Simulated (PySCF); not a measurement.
# What PBE and CCSD(T) cost for CH6N

CH6N has 8 atoms, and is taken here as neutral and with spin multiplicity 2. A run at the CCSD(T)/ma-def2-TZVP level (106 basis functions) needed 4.0 min in PySCF, on 1 thread of an Arm Neoverse N1. Every run below took under five minutes.

Neighbour distances: C–N 1.49 Å, N–H 1.03 Å, C–H 1.10 Å. Single points, run with PySCF 2.14.0 (with in-house routines). Settings: ma-def2-TZVP (106 functions); unrestricted.

| Method | Energy (hartree) | Correlation energy (hartree) | Dipole (D) | Wall time | Hardware | Notes |
| --- | --- | --- | --- | --- | --- | --- |
| OPBE | −96.36512 | – | 2.65 | 5.4 s | 1 thread, Intel Xeon Platinum 8375C (Ice Lake) | density fitting |
| PBE-D3(BJ) | −96.27894 | – | 1.94 | 4.7 s | 1 thread, Intel Xeon Platinum 8375C (Ice Lake) | density fitting |
| M06-L | −96.36787 | – | 2.64 | 13 s | 1 thread, Intel Xeon Platinum 8375C (Ice Lake) | density fitting |
| HF | −95.74444 | – | 2.99 | 0.71 s | 1 thread, Arm Neoverse N1 | density fitting |
| B3LYP-D3(BJ) | −96.41861 | – | 1.99 | 3.9 s | 1 thread, Intel Xeon Platinum 8375C (Ice Lake) | density fitting |
| HSE06 | −96.29475 | – | 2.15 | 6.9 s | 1 thread, Intel Xeon Platinum 8375C (Ice Lake) | density fitting |
| PBE0-D3(BJ) | −96.28881 | – | 2.25 | 3.3 s | 1 thread, Intel Xeon Platinum 8375C (Ice Lake) | density fitting |
| MP2 | −96.14282 | −0.39836 | – | 4.2 s | 1 thread, Arm Neoverse N1 | 2 frozen orbitals |
| CCSD(T) | −96.18669 | −0.44223 | – | 4.0 min | 1 thread, Arm Neoverse N1 | 2 frozen orbitals |

With matching settings and hardware, PBE0-D3(BJ) took about 0.71 times as long as PBE-D3(BJ). A ratio under one can come from fewer iterations or a quieter host. No ratio to PBE-D3(BJ) is drawn for M06-L, MP2 or CCSD(T), since the runs differ in hardware or settings. MP2 gives 90 % of the correlation energy of CCSD(T).

Each time is the wall time of a single run on a host shared with other jobs, which makes it rough. The results hold for the settings shown, and need not be converged.
